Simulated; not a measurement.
C6H16InN: results and run times by method

C6H16InN has 24 atoms, and is taken here with a charge of −1 and with spin multiplicity 2. A run at the B3LYP-D4/def2-TZVP level (363 basis functions) needed 20 s, on 4 threads of an Intel Xeon 6975P-C (Granite Rapids), building on an earlier run. Every run below took under a minute.

Neighbour distances include: In–N 2.06 Å, In–C 2.18 Å, C–N 1.43 Å, C–C 1.53 Å. Single points, run with an electronic-structure code. Settings: def2-TZVP (363 functions); unrestricted; no search from other starts; core potential. Each run used 4 threads of an Intel Xeon 6975P-C (Granite Rapids).

Method    Energy (hartree)  Wall time  Notes
PBE-D4    −482.83412        9.0 s      started from an earlier run
B3LYP-D4  −483.33825        20 s       started from an earlier run
PBE0-D4   −482.87526        22 s

No ratio to PBE-D4 is drawn for B3LYP-D4 or PBE0-D4, because of different settings or a start from an earlier run. The highest filled level lies above zero in at least one run, where the extra charge is then held only by the finite basis.

The B3LYP-D4 run was launched with:
    dft run in.yaml --threads 4 --pin off --events-out ev --progress --plain --max-ram 6963MiB

Each time is the wall time of a single run on a host shared with other jobs, which makes it rough. The program was a development build of December 2026, and later builds may differ in speed. The results hold for the settings shown, and need not be converged.
